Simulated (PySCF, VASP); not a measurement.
SiHOF3 at 4 levels of theory: results, times and hardware

The system is SiHOF3 in a periodic box. A run at the G₀W₀@PBE0 level (6 atoms, 1×1×1 k mesh) needed 31 s in PySCF, on 2 threads of an Intel Xeon at 2.7 GHz, building on an earlier run.

Cell: 6 atoms, edges of 12.000 Å, angles of 90°. Single points, run with PySCF 2.14.0. Settings: Gaussian basis cc-pvdz (all-electron); a 1×1×1 k mesh; no spin polarisation; integrals read from an earlier run. Each run used 2 threads of an Intel Xeon at 2.7 GHz.

Method     Gap (eV)  Correlation energy (eV/atom)  Wall time  Notes
RPA@PBE    –         −5.464                        35 s       9 frozen bands; time includes a second solve with a finite-size correction
G₀W₀@PBE0  15.54     –                             31 s       9 frozen bands

No ratio is drawn from the two times, because of a start from an earlier run. The 15.54 eV of G₀W₀@PBE0 is a quasiparticle gap; its starting point has 10.63 eV.

Cell: 6 atoms, edges of 12.000 Å, angles of 90°. Its atoms' positions may differ from those above. Single points with forces and stress, run with VASP 6.6.1. Settings: a 1×1×1 k mesh; no spin polarisation. Hardware for each run: 1 MPI rank on an Intel Xeon 6975P-C (Granite Rapids).

Method    Basis                            Gap (eV)  Largest force (eV/Å)  Notes
PBE       PAW (F, H, O, Si), 520 eV        7.49      0.845
B3LYP-D4  PAW (F_s, H_s, O_s, Si), 400 eV  9.45      1.566                 PRECFOCK = Fast

The forces show that the atoms are well away from equilibrium. B3LYP-D4 includes a first step with PBE.

The G₀W₀@PBE0 run was launched with:
    OMP_NUM_THREADS=2 python -u run.py > log

Each time is the wall time of a single run on a host shared with other jobs, which makes it rough. Gaps lie between the cell's highest filled and lowest empty level on the k mesh. The results hold for the settings shown, and need not be converged.
